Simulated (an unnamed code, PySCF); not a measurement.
# Timings for C5H7N3S: r²SCAN and more

C5H7N3S (SMILES CN=CCc1ncsn1) has 16 atoms, and is taken here as neutral and with spin multiplicity 1.

Neighbour distances include: N–S 1.63 Å, C–S 1.73 Å, C–N 1.25 to 1.44 Å, C–C 1.49 to 1.52 Å. Single points, run with the unnamed code. Each run used 4 threads of an Arm Neoverse V1.
- r²SCAN-D4 (def2-SVP, 165 functions; no search from other starts): 3.0 s; energy −756.53315 hartree
- HF (STO-3G, 56 functions): 0.34 s; energy −745.43905 hartree

No ratio is drawn from the two times, since the runs differ in settings.

Neighbour distances include: N–S 1.63 Å, C–S 1.73 Å, C–N 1.25 to 1.44 Å, C–C 1.49 to 1.52 Å. TDDFT calculation with polarisability and fields on a grid, run with PySCF 2.14.0 (with in-house routines). Settings: def2-SVPD (243 functions); density fitting; PBE0 (6 singlets and 2 triplets). Result: lowest singlet excitation 4.30 eV, HOMO–LUMO gap 5.26 eV.

The r²SCAN-D4/def2-SVP run was launched with `dft run input.yaml --threads 4 --pin off --max-ram 7830MiB --events-out events.jsonl --progress --plain --runs-dir runs`.

Times are wall-clock times, each measured once on a shared host, where other jobs can slow it. The times of the unnamed code are those of a development build of December 2026. Unless noted, its times include a search for a lower state from other starts. Results belong to these settings; their convergence is not shown here.
